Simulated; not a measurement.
The cost of calculations on C4H5B2Cl

C4H5B2Cl (SMILES BC1=C(Cl)C=CB1) has 12 atoms, and is taken here as neutral and with spin multiplicity 1. A run at the CCSD(T)/def2-SVP level (127 basis functions) took 14 s, on 2 threads of an Intel Xeon 6975P-C (Granite Rapids). Every run below took under a minute.

Neighbour distances include: C–Cl 1.72 Å, C–C 1.35 to 1.50 Å, B–C 1.53 to 1.60 Å, C–H 1.09 Å. Single points, run with an electronic-structure code. Each one ran with 2 threads of an Intel Xeon 6975P-C (Granite Rapids).

Method   Basis                       Energy (hartree)  Correlation energy (hartree)  Wall time  Notes
MP2      def2-TZVPP (298 functions)  −664.26656        −0.99702                      9.9 s      11 frozen orbitals
CCSD(T)  def2-SVP (127 functions)    −663.78596        −0.89642                      14 s       11 frozen orbitals

No ratio is drawn from the two times, since the runs differ in settings.

Another geometry was used too. Neighbour distances include: C–Cl 1.70 Å, C–C 1.34 to 1.48 Å, B–C 1.53 to 1.58 Å, C–H 1.08 Å. Single point, computed with an electronic-structure code. Settings: def2-SVP (127 functions); no search from other starts. r²SCAN-D4 took 2.1 s on 2 threads of an Intel Xeon 6975P-C (Granite Rapids). Result: energy −664.80203 hartree, HOMO–LUMO gap 2.09 eV.

The CCSD(T)/def2-SVP run was launched with:
    dft run input.yaml --threads 2 --pin off --max-ram 5220MiB --events-out events.jsonl --progress --plain --runs-dir runs

Each time is the wall time of a single run on a host shared with other jobs, which makes it rough. The program was a development build of December 2026, and later builds may differ in speed. Unless noted, its times include a search for a lower state from other starts. Results belong to these settings; their convergence is not shown here.
